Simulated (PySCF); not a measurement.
# The cost of calculations on C5H7FOS

C5H7FOS (SMILES O=S1C=CC(CF)C1) has 15 atoms, and is taken here as neutral and with spin multiplicity 1. An NMR calculation at the PBE0/pcSseg-1 level (178 basis functions) finished in 39 s in PySCF, on 1 thread of an Arm Neoverse N1. Every run below took under a minute.

Neighbour distances include: S–O 1.46 Å, C–S 1.82 to 1.87 Å, C–F 1.37 Å, C–C 1.32 to 1.53 Å. NMR calculations, computed with PySCF 2.14.0 (with in-house routines). Settings: pcSseg-1 (178 functions); density fitting. Hardware for each run: 1 thread of an Arm Neoverse N1.
- PBE0 (also field gradients): 39 s; mean C shielding 87.8 ppm, mean H shielding 27.16 ppm, HOMO–LUMO gap 5.89 eV
- ωB97X (continuum solvent, dimethylsulfoxide): 49 s; mean C shielding 90.4 ppm, mean H shielding 26.99 ppm, HOMO–LUMO gap 10.82 eV

No cost ratio is given, since the runs differ in settings.

Times are wall-clock times, each measured once on a shared host, where other jobs can slow it. The results hold for the settings shown, and need not be converged.
